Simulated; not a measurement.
# Timings for C3H9NSn: HF and r²SCAN

C3H9NSn has 14 atoms, and is taken here as neutral and with spin multiplicity 1. A run at the r²SCAN-D4/def2-SVP level (127 basis functions) took 2.5 s, on 2 threads of an Arm Neoverse V2. Every run below took under ten seconds.

Neighbour distances include: Sn–N 2.43 Å, Sn–C 2.29 Å, C–N 1.48 Å, C–C 1.52 Å. Single points, run with an electronic-structure code. Each one ran with 2 threads of an Arm Neoverse V2.

| Method | Basis | Energy (hartree) | HOMO–LUMO gap (eV) | Wall time | Notes |
| --- | --- | --- | --- | --- | --- |
| r²SCAN-D4 | def2-SVP (127 functions) | −388.61339 | 3.37 | 2.5 s | no search from other starts; core potential |
| HF | STO-3G (56 functions) | −6134.47514 | – | 0.50 s |  |

No ratio is drawn from the two times, since the runs differ in settings.

The r²SCAN-D4/def2-SVP run was launched with `dft run input.yaml --threads 2 --pin off --max-ram 6090MiB --events-out events.jsonl --progress --plain --runs-dir runs`.

Each time is the wall time of a single run on a shared host, where other jobs can slow it. The program was a development build of December 2026, and later builds may differ in speed. Unless noted, its times include a search for a lower state from other starts. Results belong to these settings; their convergence is not shown here.
